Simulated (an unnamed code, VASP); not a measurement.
# LiNbF6 at 2 levels of theory: results, times and hardware

The system is a crystal of composition LiNbF6. A relaxation of cell and atoms at the r²SCAN+rVV10 level (8 atoms, 8×8×2 k mesh) finished in 75 s in the unnamed code, on 4 threads of an Arm Neoverse V1.

Starting cell: 8 atoms, space group P4/mmm, edges of 3.322, 3.322 and 10.100 Å, angles of 90°, 13.93 Å³ per atom. Relaxation of cell and atoms, run with the unnamed code. Settings: plane waves to 500 eV with PAW; an 8×8×2 k mesh; no spin polarisation. r²SCAN+rVV10 took 75 s on 4 threads of an Arm Neoverse V1. Result: relaxed volume 11.29 Å³/atom, no gap.

The cell is the same as at the start above. Single point with forces and stress, run with VASP 6.6.1. Settings: plane waves to 750 eV with PAW (F, Li_sv, Nb_sv); a 6×6×4 k mesh; no spin polarisation; PBEsol with 1 MPI rank on an AMD EPYC (Zen 5). Result: gap 0.02 eV, pressure −0.1 GPa, largest force 0.015 eV/Å.

The r²SCAN+rVV10 run was launched with `dft run input.yaml --threads 4 --pin off --max-ram 4608MiB --backend cpu --events-out ev --progress --plain --runs-dir out`.

Times are wall-clock times, each measured once on a host shared with other jobs, which makes it rough. The times of the unnamed code are those of a development build of December 2026. Gaps are read on the k mesh, which can miss the band edges. The results hold for the settings shown, and need not be converged.
